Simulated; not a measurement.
Timings for C4H5BrO2: r²SCAN, CCSD(T) and more

C4H5BrO2 (SMILES O=C(O)C=CCBr) has 12 atoms, and is taken here as neutral and with spin multiplicity 1. A run at the CCSD(T)/def2-SVP level (141 basis functions) took 29 s, on 4 threads of an Arm Neoverse V2. Every run below took under a minute.

Neighbour distances include: C–Br 1.98 Å, C–O 1.22 to 1.36 Å, C–C 1.35 to 1.48 Å, O–H 0.98 Å. Single points, computed with an electronic-structure code. Hardware for each run: 4 threads of an Arm Neoverse V2.

Method   Basis                       Energy (hartree)  Correlation energy (hartree)  Wall time  Notes
MP2      def2-TZVPP (304 functions)  −2878.03142       −1.38257                      7.2 s      15 frozen orbitals
CCSD(T)  def2-SVP (141 functions)    −2877.17587       −1.19940                      29 s       15 frozen orbitals

No cost ratio is given, since the runs differ in settings.

Another geometry was used too. Neighbour distances include: C–Br 1.95 Å, C–O 1.20 to 1.35 Å, C–C 1.33 to 1.48 Å, O–H 0.97 Å. Single point, computed with an electronic-structure code. Settings: def2-SVP (141 functions); no search from other starts. r²SCAN-D4 took 1.6 s on 4 threads of an Arm Neoverse V2. Result: energy −2879.32608 hartree.

The CCSD(T)/def2-SVP run was launched with:
    dft run input.yaml --threads 4 --pin off --max-ram 7830MiB --events-out events.jsonl --progress --plain --runs-dir runs

Times are wall-clock times, each measured once on a shared host, where other jobs can slow it. The program was a development build of December 2026, and later builds may differ in speed. Unless noted, its times include a search for a lower state from other starts. The results hold for the settings shown, and need not be converged.
